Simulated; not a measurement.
CaSiH3OI at 4 levels of theory: results, times and hardware

CaSiH3OI has 7 atoms, and is taken here as neutral and with spin multiplicity 1. A run at the CCSD(T)/def2-SVP level (97 basis functions) finished in 17 s, on 1 thread of an Arm Neoverse V1. Every run below took under a minute.

Neighbour distances include: Ca–I 3.27 Å, Si–I 2.63 Å, Ca–Si 3.25 Å, Ca–O 2.14 Å. Single points, computed with an electronic-structure code. Settings: core potential. Each one ran with 1 thread of an Arm Neoverse V1.

Method   Basis                       Energy (hartree)  Correlation energy (hartree)  HOMO–LUMO gap (eV)  Dipole (D)  Wall time  Notes
PBE0     def2-TZVPD (205 functions)  −1341.62139       –                             4.85                2.95        18 s       also forces
MP2      def2-TZVPP (201 functions)  −1340.21975       −1.07385                      –                   –           9.3 s      15 frozen orbitals
CCSD(T)  def2-SVP (97 functions)     −1339.43047       −0.58227                      –                   –           17 s       15 frozen orbitals

No ratio to PBE0/def2-TZVPD is drawn for MP2/def2-TZVPP or CCSD(T)/def2-SVP, since the runs differ in settings.

Another geometry was used too. Neighbour distances include: Ca–I 2.93 Å, Si–I 2.74 Å, Ca–Si 3.02 Å, Ca–O 2.06 Å. Single point, run with an electronic-structure code. Settings: def2-SVP (97 functions); no search from other starts; core potential. r²SCAN-D4 took 3.9 s on 1 thread of an Arm Neoverse V1. Result: energy −1341.68873 hartree.

The CCSD(T)/def2-SVP run was launched with:
    dft run input.yaml --threads 1 --pin off --max-ram 2610MiB --events-out events.jsonl --progress --plain --runs-dir runs

Each time is the wall time of a single run on a shared host, where other jobs can slow it. The program was a development build of December 2026, and later builds may differ in speed. Unless noted, its times include a search for a lower state from other starts. Results belong to these settings; their convergence is not shown here.
